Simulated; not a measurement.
The cost of calculations on CH4NaSi

CH4NaSi has 7 atoms, and is taken here with a charge of −1 and with spin multiplicity 1. A run at the r²SCAN-D4/def2-SVPD level (94 basis functions) needed 2.3 s, on 1 thread of an Arm Neoverse V2. Every run below took under ten seconds.

Neighbour distances: Na–Si 2.71 Å, Si–C 1.76 Å, Na–H 1.62 to 2.36 Å, C–H 1.08 Å. Single points, computed with an electronic-structure code. Hardware for each run: 1 thread of an Arm Neoverse V2.

Method     Basis                     Energy (hartree)  Wall time  Notes
r²SCAN-D4  def2-SVPD (94 functions)  −491.91083        2.3 s      no search from other starts
HF         STO-3G (27 functions)     −484.68662        0.12 s

No ratio is drawn from the two times, since the runs differ in settings.

The r²SCAN-D4/def2-SVPD run was launched with:
    dft run input.yaml --threads 1 --pin off --max-ram 2610MiB --events-out events.jsonl --progress --plain --runs-dir runs

Each time is the wall time of a single run on a shared host, where other jobs can slow it. The times of the program are those of a development build of December 2026. Unless noted, its times include a search for a lower state from other starts. The results hold for the settings shown, and need not be converged.
